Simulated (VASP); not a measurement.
# How long does r²SCAN take for Ta2Mo2N?

The system is a supercell of composition Ta2Mo2N. A run at the r²SCAN level (5 atoms, 6×6×3 k mesh) took 12 min in VASP, with 1 MPI rank on an AMD EPYC (Zen 3).

Cell: 5 atoms, edges of 3.012, 3.017 and 7.638 Å, angles of 90.1°, 90.2° and 90.2°, 13.88 Å³ per atom. Single points with forces and stress, computed with VASP 6.6.1. Settings: a 6×6×3 k mesh; no spin polarisation.

| Method | Basis | Gap (eV) | Pressure (GPa) | Largest force (eV/Å) | Wall time | Hardware |
| --- | --- | --- | --- | --- | --- | --- |
| PBE | PAW (Mo_sv, N, Ta_pv), 520 eV | none | 23.7 | 4.475 | 2.0 min | 1 MPI rank, AMD EPYC (Zen 4) |
| r²SCAN | PAW (Mo_sv, N, Ta_pv), 580 eV | none | 21.3 | 4.318 | 12 min | 1 MPI rank, AMD EPYC (Zen 3) |

No cost ratio is given, since the runs differ in hardware and settings. The forces show that the atoms are well away from equilibrium. The time of r²SCAN includes a first step with PBE, which took 3.6 min.

Each step of the r²SCAN run was launched with `mpirun -np 1 vasp_std > vasp.out`.

Times are wall-clock times, each measured once on a host shared with other jobs, which makes it rough. Results belong to these settings; their convergence is not shown here.
